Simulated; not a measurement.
How long does r²SCAN take for CH2GeKLiO?

CH2GeKLiO has 7 atoms, and is taken here as neutral and with spin multiplicity 1. A run at the r²SCAN-D4/def2-SVP level (103 basis functions) finished in 2.9 s, on 2 threads of an Arm Neoverse V1. Every run below took under ten seconds.

Neighbour distances include: K–Ge 3.08 Å, Ge–O 2.03 Å, Ge–C 2.02 Å, Li–Ge 2.87 Å. Single points, computed with an electronic-structure code. Each one ran with 2 threads of an Arm Neoverse V1.

Method     Basis                     Energy (hartree)  Wall time  Notes
r²SCAN-D4  def2-SVP (103 functions)  −2798.30750       2.9 s      no search from other starts
HF         STO-3G (48 functions)     −2764.42345       0.30 s

No ratio is drawn from the two times, since the runs differ in settings.

The r²SCAN-D4/def2-SVP run was launched with:
    dft run input.yaml --threads 2 --pin off --max-ram 4350MiB --events-out events.jsonl --progress --plain --runs-dir runs

Times are wall-clock times, each measured once on a host shared with other jobs, which makes it rough. The program was a development build of December 2026, and later builds may differ in speed. Unless noted, its times include a search for a lower state from other starts. Results belong to these settings; their convergence is not shown here.
